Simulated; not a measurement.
# The cost of calculations on SiSbPF

SiSbPF (SMILES FP=[Si]=[Sb-]) has 4 atoms, and is taken here with a charge of −1 and with spin multiplicity 1. A run at the r²SCAN-D4/def2-SVPD level (103 basis functions) needed 7.2 s, on 1 thread of an AMD EPYC (Zen 3). Every run below took under ten seconds.

Neighbour distances: Si–Sb 2.29 Å, Si–P 2.14 Å, P–F 1.71 Å. Single points, computed with an electronic-structure code. Each one ran with 1 thread of an AMD EPYC (Zen 3).
- r²SCAN-D4 (def2-SVPD, 103 functions; no search from other starts; core potential): 7.2 s; energy −970.73559 hartree, HOMO–LUMO gap 1.34 eV
- HF (STO-3G, 50 functions): 2.4 s; energy −6971.69508 hartree

No cost ratio is given, since the runs differ in settings.

The r²SCAN-D4/def2-SVPD run was launched with `dft run input.yaml --threads 1 --pin off --max-ram 2610MiB --events-out events.jsonl --progress --plain --runs-dir runs`.

Each time is the wall time of a single run on a host shared with other jobs, which makes it rough. The times of the program are those of a development build of December 2026. Unless noted, its times include a search for a lower state from other starts. The results hold for the settings shown, and need not be converged.
